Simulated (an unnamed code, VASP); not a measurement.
# The cost of calculations on Li2WO4

The system is a crystal of composition Li2WO4. A relaxation of cell and atoms at the r²SCAN+rVV10 level (7 atoms, 6×6×6 k mesh) took 2.8 h in VASP, with 1 MPI rank on an AMD EPYC (Zen 5).

Starting cell: 7 atoms, space group P-42m, edges of 4.563, 4.563 and 4.420 Å, angles of 90°, 13.15 Å³ per atom. Relaxation of cell and atoms, run with VASP 6.6.1. Settings: plane waves to 830 eV with PAW (Li_sv, O, W_sv); a 6×6×6 k mesh; no spin polarisation. r²SCAN+rVV10 took 2.8 h with 1 MPI rank on an AMD EPYC (Zen 5). Result: relaxed volume 12.74 Å³/atom, gap 5.29 eV.

The time of r²SCAN+rVV10 includes a first relaxation with PBE, which took 41 min.

Starting cell: 7 atoms, space group P1, edges of 4.603, 4.532 and 4.415 Å, angles of 89.7°, 89.6° and 90.2°, 13.16 Å³ per atom. Relaxation of cell and atoms, computed with the unnamed code. Further output: fields on a grid. Settings: plane waves to 420 eV with PAW; a 4×4×4 k mesh; no spin polarisation; PBEsol. Result: relaxed volume 13.16 Å³/atom, gap 4.91 eV.

Each step of the r²SCAN+rVV10 run was launched with `mpirun -np 1 vasp_std > vasp.out`.

Each time is the wall time of a single run on a host shared with other jobs, which makes it rough. The unnamed code was a development build of December 2026. Gaps are read on the k mesh, which can miss the band edges. Results belong to these settings; their convergence is not shown here.
